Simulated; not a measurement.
# RbMgBiN2: results and run times by method

The system is a crystal of composition RbMgBiN2. A run at the r²SCAN level (10 atoms, 12×12×4 k mesh) finished in 80 s, on 1 thread of an AMD EPYC 9R45 (Zen 5).

Cell: 10 atoms, space group P6_3mc, edges of 5.087, 5.087 and 14.840 Å, angles of 90°, 90° and 120°, 33.25 Å³ per atom. Single points with forces and stress, computed with an electronic-structure code. Settings: no spin polarisation. Hardware for each run: 1 thread of an AMD EPYC 9R45 (Zen 5).
- PBE (plane waves to 420 eV with PAW; 3×3×1 mesh): 2.4 s; gap 0.53 eV, pressure 0.0 GPa, largest force 0.281 eV/Å
- r²SCAN (plane waves to 500 eV with PAW; 12×12×4 mesh): 80 s; gap 0.81 eV, pressure −1.0 GPa, largest force 1.409 eV/Å

No cost ratio is given, since the runs differ in settings.

The r²SCAN run was launched with `dft run input.yaml --threads 1 --pin off --max-ram 2560MiB --backend cpu --events-out ev --progress --plain --runs-dir out`.

Times are wall-clock times, each measured once on a shared host, where other jobs can slow it. The program was a development build of December 2026, and later builds may differ in speed. Gaps are read on the k mesh, which can miss the band edges. The results hold for the settings shown, and need not be converged.
